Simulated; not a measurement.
# How long does r²SCAN take for AlSi2NH8?

AlSi2NH8 (SMILES [AlH2][SiH2]N[SiH3]) has 12 atoms, and is taken here as neutral and with spin multiplicity 1. A run at the r²SCAN-D4/def2-SVP level (108 basis functions) finished in 2.2 s, on 2 threads of an Arm Neoverse V1. Every run below took under ten seconds.

Neighbour distances include: Al–Si 2.44 Å, Si–N 1.70 to 1.78 Å, Si–H 1.46 to 1.52 Å, Al–H 1.57 Å. Single points, computed with an electronic-structure code. Each run used 2 threads of an Arm Neoverse V1.

| Method | Basis | Energy (hartree) | HOMO–LUMO gap (eV) | Wall time | Notes |
| --- | --- | --- | --- | --- | --- |
| r²SCAN-D4 | def2-SVP (108 functions) | −880.56325 | 3.87 | 2.2 s | no search from other starts |
| HF | STO-3G (40 functions) | −868.62397 | – | 0.18 s |  |

No ratio is drawn from the two times, since the runs differ in settings.

The r²SCAN-D4/def2-SVP run was launched with `dft run input.yaml --threads 2 --pin off --max-ram 5220MiB --events-out events.jsonl --progress --plain --runs-dir runs`.

Each time is the wall time of a single run on a shared host, where other jobs can slow it. The times of the program are those of a development build of December 2026. Unless noted, its times include a search for a lower state from other starts. The results hold for the settings shown, and need not be converged.
